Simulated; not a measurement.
# Timings for CH7AsN2: BHLYP and r²SCAN50

CH7AsN2 has 11 atoms, and is taken here with a charge of −1 and with spin multiplicity 2. A run at the r²SCAN50-D3(BJ)-ATM/def2-TZVPP level (239 basis functions) needed 12 s, on 4 threads of an Arm Neoverse V1. Every run below took under a minute.

Neighbour distances include: As–N 1.84 to 1.86 Å, C–N 1.45 Å, As–H 1.55 Å, N–H 1.01 Å. Single points, computed with an electronic-structure code. Settings: unrestricted. Each run used 4 threads of an Arm Neoverse V1.

| Method | Basis | Energy (hartree) | Wall time | Notes |
| --- | --- | --- | --- | --- |
| BHLYP-D3(BJ)-ATM | aug-cc-pVDZ (168 functions) | −2387.55010 | 24 s |  |
| r²SCAN50-D3(BJ)-ATM | def2-TZVPP (239 functions) | −2387.52831 | 12 s | no search from other starts; also forces |

No cost ratio is given, since the runs differ in settings.

The r²SCAN50-D3(BJ)-ATM/def2-TZVPP run was launched with `dft run in.yaml --threads 4 --pin off --events-out ev --progress --plain --max-ram 10444MiB`.

Times are wall-clock times, each measured once on a host shared with other jobs, which makes it rough. The times of the program are those of a development build of December 2026. Unless noted, its times include a search for a lower state from other starts. Results belong to these settings; their convergence is not shown here.
